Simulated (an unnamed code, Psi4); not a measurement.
# Timings for BH2F2: PBE and more

BH2F2 has 5 atoms, and is taken here as neutral and with spin multiplicity 2.

Neighbour distances: B–F 1.42 to 1.43 Å, B–H 1.22 to 1.23 Å. Single points, run with the unnamed code. Settings: STO-3G (17 functions); unrestricted. Each one ran with 1 thread of an Arm Neoverse V1.

| Method | Energy (hartree) | Correlation energy (hartree) | Wall time | Notes |
| --- | --- | --- | --- | --- |
| PBE | −222.29778 | – | 1.9 s |  |
| SVWN5 | −220.92836 | – | 0.97 s |  |
| r²SCAN | −222.46413 | – | 5.4 s |  |
| HF | −221.56503 | – | 0.24 s |  |
| HSE06 | −222.31539 | – | 2.4 s |  |
| PBE0 | −222.32370 | – | 1.9 s |  |
| ωB97M-V | −222.51019 | – | 31 s |  |
| B2PLYP | −222.23713 | – | 2.6 s | 3 frozen orbitals |
| MP2 | −221.63113 | −0.06610 | 0.30 s | 3 frozen orbitals |
| RPA@PBE | −221.78055 | −0.25558 | 2.5 s | 3 frozen orbitals |
| CCSD(T) | −221.67827 | −0.11324 | 0.52 s | 3 frozen orbitals |
| full CI | −221.68140 | – | 27 s | 3 frozen orbitals |

No ratio to PBE is drawn for the higher levels, because of different settings or searches for a lower state. MP2 gives 58 % of the correlation energy of CCSD(T). The T1 diagnostic reaches 0.090, so coupled cluster is less dependable here than usual.

The geometry is the same as above. Single points, run with Psi4 1.11. Settings: cc-pVTZ (118 functions); unrestricted. Hardware for each run: 1 thread of an Intel Xeon at 2.8 GHz (Skylake/Cascade Lake).

| Method | Energy (hartree) | Correlation energy (hartree) | Dipole (D) | Notes |
| --- | --- | --- | --- | --- |
| ωB97X-V | −225.73264 | – | 2.11 |  |
| DSD-PBEP86 | −225.49449 | – | – | 3 frozen orbitals; density fitting for correlation |
| MP3 | −225.40413 | −0.62678 | – | 3 frozen orbitals |

No ratio to ωB97X-V is drawn for DSD-PBEP86 or MP3, since the runs differ in settings.

The MP3/cc-pVTZ run was launched with `python bf2h2_ase.py`.

Each time is the wall time of a single run on a shared host, where other jobs can slow it. The unnamed code was a development build of December 2026, and later builds may differ in speed. Unless noted, its times include a search for a lower state from other starts. The results hold for the settings shown, and need not be converged.
